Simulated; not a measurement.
What LDA and CCSD(T) cost for CH6GaNSi

CH6GaNSi (SMILES [GaH2][CH]1N[SiH2]1) has 10 atoms, and is taken here as neutral and with spin multiplicity 1. A run at the CCSD(T)/def2-TZVPP level (236 basis functions) took 2.2 min, on 4 threads of an Arm Neoverse V2. Every run below took under five minutes.

Neighbour distances include: Ga–C 1.94 Å, Si–N 1.73 Å, Si–C 1.85 Å, C–N 1.50 Å. Single points, computed with an electronic-structure code. Each one ran with 4 threads of an Arm Neoverse V2.

Method     Basis                       Energy (hartree)  Correlation energy (hartree)  HOMO–LUMO gap (eV)  Dipole (D)  Wall time  Notes
LDA        def2-TZVPP (236 functions)  −2305.77671       –                             3.45                –           1.4 s
BLYP-D4    def2-TZVPP (236 functions)  −2310.84471       –                             3.49                –           2.3 s
B97M-V     def2-TZVPP (236 functions)  −2310.35801       –                             3.97                –           11 s
r²SCAN-D4  def2-TZVPP (236 functions)  −2310.71436       –                             4.06                0.77        6.0 s      also forces
BHLYP-D4   def2-TZVPP (236 functions)  −2310.72583       –                             7.38                –           3.7 s
HSE06-D4   def2-TZVPP (236 functions)  −2310.30822       –                             4.81                –           3.8 s
PBE0-D4    def2-TZVPP (236 functions)  −2310.32126       –                             5.57                –           3.7 s
B2PLYP     def2-TZVPP (236 functions)  −2310.23409       –                             –                   –           6.0 s      16 frozen orbitals
MP2        def2-QZVPP (453 functions)  −2309.04734       −1.01790                      –                   –           24 s       16 frozen orbitals
RPA@PBE    def2-TZVPP (236 functions)  −2309.12288       −1.21619                      –                   –           5.5 s      16 frozen orbitals
CCSD(T)    def2-TZVPP (236 functions)  −2308.77333       −0.79825                      –                   –           2.2 min    16 frozen orbitals

With matching settings and hardware, B2PLYP/def2-TZVPP took about 4.3 times as long as LDA/def2-TZVPP, RPA@PBE/def2-TZVPP about 3.9 times and CCSD(T)/def2-TZVPP about 95 times. No ratio to LDA/def2-TZVPP is drawn for r²SCAN-D4/def2-TZVPP or MP2/def2-QZVPP, since the runs differ in settings.

The CCSD(T)/def2-TZVPP run was launched with:
    dft run in.yaml --threads 4 --pin off --events-out ev --progress --plain --max-ram 10444MiB

Each time is the wall time of a single run on a host shared with other jobs, which makes it rough. The program was a development build of December 2026, and later builds may differ in speed. Unless noted, its times include a search for a lower state from other starts. The results hold for the settings shown, and need not be converged.
